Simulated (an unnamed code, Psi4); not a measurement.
# Timings for MoHSO2F: PBE, CCSD(T) and more

MoHSO2F (SMILES [O]=[Mo]([OH])([F])=[S]) has 6 atoms, and is taken here as neutral and with spin multiplicity 1. A run at the CCSD(T)/def2-TZVPP level (205 basis functions) took 2.6 min in the unnamed code, on 4 threads of an Arm Neoverse V1.

Neighbour distances: Mo–S 2.10 Å, Mo–F 1.84 Å, Mo–O 1.66 to 1.86 Å, O–H 0.96 Å. Single points, computed with the unnamed code. Settings: core potential. Each run used 4 threads of an Arm Neoverse V1.

| Method | Basis | Energy (hartree) | Correlation energy (hartree) | HOMO–LUMO gap (eV) | Dipole (D) | Wall time | Notes |
| --- | --- | --- | --- | --- | --- | --- | --- |
| BLYP-D4 | def2-TZVPP (205 functions) | −717.61206 | – | 3.01 | – | 2.1 s |  |
| revPBE-D4 | def2-TZVPP (205 functions) | −717.55740 | – | 3.07 | – | 1.9 s |  |
| B97M-V | def2-TZVPP (205 functions) | −717.44098 | – | 3.43 | – | 8.5 s |  |
| r²SCAN-D4 | def2-TZVPP (205 functions) | −717.53210 | – | 3.35 | 2.66 | 4.9 s | also forces |
| CAM-B3LYP-D4 | def2-TZVPP (205 functions) | −717.49753 | – | 7.30 | – | 3.2 s |  |
| HSE06-D4 | def2-TZVPP (205 functions) | −717.18638 | – | 4.21 | – | 2.9 s |  |
| PBE0-D4 | def2-TZVPP (205 functions) | −717.20415 | – | 4.98 | – | 2.4 s |  |
| PBE-QIDH | def2-TZVPP (205 functions) | −717.02189 | – | – | – | 5.5 s | 8 frozen orbitals |
| MP2 | def2-QZVPP (352 functions) | −716.70665 | −1.65056 | – | – | 15 s | 8 frozen orbitals |
| RPA@PBE | def2-TZVPP (205 functions) | −717.08990 | −2.15410 | – | – | 7.0 s | 8 frozen orbitals |
| CCSD(T) | def2-TZVPP (205 functions) | −716.56135 | −1.53326 | – | – | 2.6 min | 8 frozen orbitals |

At the same numerical settings on the same kind of machine, PBE-QIDH/def2-TZVPP took about 2.6 times as long as BLYP-D4/def2-TZVPP, RPA@PBE/def2-TZVPP about 3.3 times and CCSD(T)/def2-TZVPP about 74 times. No ratio to BLYP-D4/def2-TZVPP is drawn for r²SCAN-D4/def2-TZVPP or MP2/def2-QZVPP, since the runs differ in settings.

Neighbour distances: Mo–S 2.10 Å, Mo–F 1.84 Å, Mo–O 1.66 to 1.86 Å, O–H 0.96 Å. Single points, run with Psi4 1.11. Settings: density fitting; core potential. Each one ran with 2 threads of an AMD EPYC 7R43 (Zen 3).

| Method | Basis | Energy (hartree) | Correlation energy (hartree) | HOMO–LUMO gap (eV) | Dipole (D) | Notes |
| --- | --- | --- | --- | --- | --- | --- |
| PBE-D4 | def2-TZVPP (205 functions) | −717.26001 | – | 3.06 | 2.62 |  |
| r²SCAN-D4 | def2-TZVPP (205 functions) | −717.53214 | – | 3.35 | 2.67 |  |
| B3LYP-D4 | def2-TZVPP (205 functions) | −717.65935 | – | 4.55 | 2.52 |  |
| MP2 | def2-QZVPP (352 functions) | −716.70630 | −1.65030 | – | – | 8 frozen orbitals; density fitting for correlation |
| CCSD(T) | def2-TZVPP (205 functions) | −716.56220 | −1.53418 | – | – | 8 frozen orbitals; density fitting for correlation |

No ratio to PBE-D4/def2-TZVPP is drawn for the higher levels, since the runs differ in settings.

The CCSD(T)/def2-TZVPP (unnamed code) run was launched with `dft run in.yaml --threads 4 --pin off --events-out ev --progress --plain --max-ram 10444MiB`.

Times are wall-clock times, each measured once on a shared host, where other jobs can slow it. The times of the unnamed code are those of a development build of December 2026. Unless noted, its times include a search for a lower state from other starts. The results hold for the settings shown, and need not be converged.
